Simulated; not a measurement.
# The cost of calculations on AlSi2NH7Cl

AlSi2NH7Cl has 12 atoms, and is taken here with a charge of +1 and with spin multiplicity 2. A run at the CCSD(T)/def2-TZVPP level (297 basis functions) needed 18 s, on one NVIDIA H100 GPU and 2 threads of an AMD EPYC 7R13 (Zen 3).

Neighbour distances include: Al–Cl 2.09 Å, Si–N 1.74 Å, Al–N 1.78 Å, Si–H 1.49 Å. Single points, run with an electronic-structure code. Settings: unrestricted. Hardware for each run: one NVIDIA H100 GPU and 2 threads of an AMD EPYC 7R13 (Zen 3).

| Method | Basis | Energy (hartree) | Correlation energy (hartree) | Wall time | Notes |
| --- | --- | --- | --- | --- | --- |
| PBE-D4 | def2-TZVPP (297 functions) | −1339.73240 | – | 16 s |  |
| r²SCAN-D4 | def2-TZVPP (297 functions) | −1340.29087 | – | 13 s |  |
| B3LYP-D4 | def2-TZVPP (297 functions) | −1340.53033 | – | 11 s |  |
| PBE0-D4 | def2-TZVPP (297 functions) | −1339.85106 | – | 11 s |  |
| ωB97M-V | def2-TZVPP (297 functions) | −1340.30361 | – | 10 s |  |
| B2PLYP | def2-TZVPP (297 functions) | −1339.88529 | – | 11 s | 21 frozen orbitals |
| MP2 | def2-QZVPP (547 functions) | −1338.47508 | −0.72727 | 16 s | 21 frozen orbitals |
| CCSD(T) | def2-TZVPP (297 functions) | −1338.48914 | −0.78323 | 18 s | 21 frozen orbitals |

No ratio to PBE-D4/def2-TZVPP is drawn for the higher levels, because of different settings or searches for a lower state.

The CCSD(T)/def2-TZVPP run was launched with `dft run in.yaml --threads 2 --pin off --events-out ev --progress --plain --max-ram 32768MiB --backend cuda --devices 0, --max-vram 18GiB`.

Times are wall-clock times, each measured once on a host shared with other jobs, which makes it rough. Other jobs may have used the GPU too. The program was a development build of December 2026, and later builds may differ in speed. Unless noted, its times include a search for a lower state from other starts. The results hold for the settings shown, and need not be converged.
